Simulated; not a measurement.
# How long does CCSD(T) take for CH7AsBNSi?

CH7AsBNSi has 12 atoms, and is taken here as neutral and with spin multiplicity 1. A run at the CCSD(T)/def2-TZVPP level (281 basis functions) took 6.4 min, on 4 threads of an Arm Neoverse V1. Every run below took under ten minutes.

Neighbour distances include: B–As 2.10 Å, Si–C 1.82 Å, B–Si 2.10 Å, C–N 1.32 Å. Single points, computed with an electronic-structure code. Each one ran with 4 threads of an Arm Neoverse V1.

| Method | Basis | Energy (hartree) | Correlation energy (hartree) | HOMO–LUMO gap (eV) | Dipole (D) | Wall time | Notes |
| --- | --- | --- | --- | --- | --- | --- | --- |
| PBE-D4 | def2-TZVPP (281 functions) | −2646.64815 | – | 3.04 | 4.09 | 3.6 s | also forces |
| r²SCAN-D4 | def2-TZVPP (281 functions) | −2647.17979 | – | 3.34 | 4.19 | 7.5 s | also forces |
| PBE0-D4 | def2-TZVPP (281 functions) | −2646.75057 | – | 4.80 | – | 5.5 s |  |
| ωB97M-V | def2-TZVPP (281 functions) | −2647.06944 | – | 8.65 | 4.20 | 19 s | also forces |
| ωB97X-V | def2-TZVPP (281 functions) | −2646.98948 | – | 8.88 | – | 13 s |  |
| B2PLYP | def2-TZVPP (281 functions) | −2646.67443 | – | – | – | 9.5 s | 17 frozen orbitals |
| MP2 | def2-QZVPP (540 functions) | −2645.44867 | −1.20714 | – | – | 60 s | 17 frozen orbitals |
| CCSD(T) | def2-TZVPP (281 functions) | −2645.15106 | −0.96897 | – | – | 6.4 min | 17 frozen orbitals |

With matching settings and hardware, r²SCAN-D4/def2-TZVPP took about 2.1 times as long as PBE-D4/def2-TZVPP, and ωB97M-V/def2-TZVPP about 5.1 times. No ratio to PBE-D4/def2-TZVPP is drawn for the other higher levels, since the runs differ in settings.

The CCSD(T)/def2-TZVPP run was launched with `dft run in.yaml --threads 4 --pin off --events-out ev --progress --plain --max-ram 10444MiB`.

Each time is the wall time of a single run on a host shared with other jobs, which makes it rough. The program was a development build of December 2026, and later builds may differ in speed. Unless noted, its times include a search for a lower state from other starts. Results belong to these settings; their convergence is not shown here.
